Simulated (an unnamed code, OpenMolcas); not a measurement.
# What PBE and CCSD(T) cost for Si2H4F2

Si2H4F2 has 8 atoms, and is taken here with a charge of +1 and with spin multiplicity 2. A run at the CCSD(T)/cc-pVDZ level (84 basis functions) finished in 36 s in the unnamed code, on 1 thread of an Intel Xeon 6975P-C (Granite Rapids).

Neighbour distances: Si–Si 2.34 Å, Si–F 1.59 Å, Si–H 1.48 to 1.49 Å. Single points, computed with the unnamed code. Settings: cc-pVDZ (84 functions); unrestricted. Hardware for each run: 1 thread of an Intel Xeon 6975P-C (Granite Rapids).

| Method | Energy (hartree) | Correlation energy (hartree) | Wall time | Notes |
| --- | --- | --- | --- | --- |
| PBE | −780.28960 | – | 7.2 s |  |
| SVWN5 | −777.16647 | – | 4.5 s |  |
| r²SCAN | −780.64602 | – | 16 s |  |
| HF | −778.79233 | – | 3.6 s |  |
| B3LYP | −780.81895 | – | 9.6 s |  |
| HSE06 | −780.32039 | – | 9.0 s |  |
| ωB97M-V | −780.67384 | – | 60 s |  |
| PBE-QIDH | −780.08083 | – | 9.9 s | 12 frozen orbitals |
| MP2 | −779.35293 | −0.56059 | 3.3 s | 12 frozen orbitals |
| RPA@PBE | −779.66338 | −0.93238 | 15 s | 12 frozen orbitals |
| CCSD(T) | −779.40371 | −0.61138 | 36 s | 12 frozen orbitals |

No ratio to PBE is drawn for the higher levels, because of different settings or searches for a lower state. MP2 gives 92 % of the correlation energy of CCSD(T).

The geometry is the same as above. Single points, computed with OpenMolcas 26.06. Settings: cc-pVDZ (84 functions). Each one ran with 1 thread of an Intel Xeon 6975P-C (Granite Rapids).

| Method | Energy (hartree) | Notes |
| --- | --- | --- |
| PBE | −780.28960 | unrestricted |
| r²SCAN | −780.64605 | unrestricted |
| HF | −778.79233 | unrestricted |
| PBE0 | −780.34119 | unrestricted |
| CCSD(T) | −779.40370 | 12 frozen orbitals; restricted open-shell |

The CCSD(T) (unnamed code) run was launched with `dft run run.yaml --threads 1 --pin off --max-ram 3480MiB --events-out events.jsonl --progress --plain --runs-dir runs`.

Each time is the wall time of a single run on a shared host, where other jobs can slow it. The times of the unnamed code are those of a development build of December 2026. Unless noted, its times include a search for a lower state from other starts. Results belong to these settings; their convergence is not shown here.
